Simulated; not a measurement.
# The cost of calculations on CH4ClF2NOW

CH4ClF2NOW (SMILES C[N]=[W]([OH])([F])([F])[Cl]) has 11 atoms, and is taken here as neutral and with spin multiplicity 1. A run at the CCSD(T)/def2-SVP level (140 basis functions) finished in 40 s, on 4 threads of an Arm Neoverse V2.

Neighbour distances include: W–Cl 2.29 Å, W–F 1.86 to 1.92 Å, W–O 1.86 Å, W–N 1.74 Å. Single points, computed with an electronic-structure code. Settings: core potential. Hardware for each run: 4 threads of an Arm Neoverse V2.

| Method | Basis | Energy (hartree) | Correlation energy (hartree) | HOMO–LUMO gap (eV) | Dipole (D) | Wall time | Notes |
| --- | --- | --- | --- | --- | --- | --- | --- |
| LDA | def2-TZVPP (309 functions) | −893.69780 | – | 4.03 | – | 2.0 s |  |
| BLYP-D4 | def2-TZVPP (309 functions) | −897.84452 | – | 4.04 | – | 3.4 s |  |
| B97M-V | def2-TZVPP (309 functions) | −897.66388 | – | 4.55 | – | 16 s |  |
| r²SCAN-D4 | def2-TZVPP (309 functions) | −897.73393 | – | 4.45 | 5.74 | 8.0 s | also forces |
| HSE06-D4 | def2-TZVPP (309 functions) | −897.31613 | – | 5.44 | – | 6.0 s |  |
| LC-ωPBE | def2-TZVPP (309 functions) | −897.54662 | – | 11.11 | – | 4.4 s |  |
| PBE0-D4 | def2-TZVPP (309 functions) | −897.34086 | – | 6.22 | – | 5.5 s |  |
| B2PLYP | def2-TZVPP (309 functions) | −897.41051 | – | – | – | 11 s | 10 frozen orbitals |
| MP2 | def2-TZVPP (309 functions) | −896.46664 | −1.84019 | – | – | 8.5 s | 10 frozen orbitals |
| RPA@PBE | def2-TZVPP (309 functions) | −897.21935 | −2.71282 | – | – | 12 s | 10 frozen orbitals |
| CCSD(T) | def2-SVP (140 functions) | −895.40517 | −1.43196 | – | – | 40 s | 10 frozen orbitals |

With matching settings and hardware, B2PLYP/def2-TZVPP took about 5.3 times as long as LDA/def2-TZVPP, MP2/def2-TZVPP about 4.3 times and RPA@PBE/def2-TZVPP about 6.0 times. No ratio to LDA/def2-TZVPP is drawn for r²SCAN-D4/def2-TZVPP or CCSD(T)/def2-SVP, since the runs differ in settings.

The CCSD(T)/def2-SVP run was launched with `dft run in.yaml --threads 4 --pin off --events-out ev --progress --plain --max-ram 11315MiB`.

Each time is the wall time of a single run on a shared host, where other jobs can slow it. The times of the program are those of a development build of December 2026. Unless noted, its times include a search for a lower state from other starts. The results hold for the settings shown, and need not be converged.
